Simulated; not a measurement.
# Timings for BSi2H3O: HF and r²SCAN

BSi2H3O (SMILES O=[SiH]B[SiH]) has 7 atoms, and is taken here as neutral and with spin multiplicity 1. A run at the r²SCAN-D4/def2-SVP level (79 basis functions) needed 1.2 s, on 2 threads of an Arm Neoverse V1. Every run below took under ten seconds.

Neighbour distances: Si–O 1.52 Å, B–Si 1.82 to 1.94 Å, Si–H 1.47 to 1.49 Å, B–H 1.18 Å. Single points, computed with an electronic-structure code. Each one ran with 2 threads of an Arm Neoverse V1.

| Method | Basis | Energy (hartree) | Wall time | Notes |
| --- | --- | --- | --- | --- |
| r²SCAN-D4 | def2-SVP (79 functions) | −680.36992 | 1.2 s | no search from other starts |
| HF | STO-3G (31 functions) | −670.92310 | 0.14 s |  |

No ratio is drawn from the two times, since the runs differ in settings.

The r²SCAN-D4/def2-SVP run was launched with `dft run input.yaml --threads 2 --pin off --max-ram 4350MiB --events-out events.jsonl --progress --plain --runs-dir runs`.

Each time is the wall time of a single run on a host shared with other jobs, which makes it rough. The times of the program are those of a development build of December 2026. Unless noted, its times include a search for a lower state from other starts. Results belong to these settings; their convergence is not shown here.
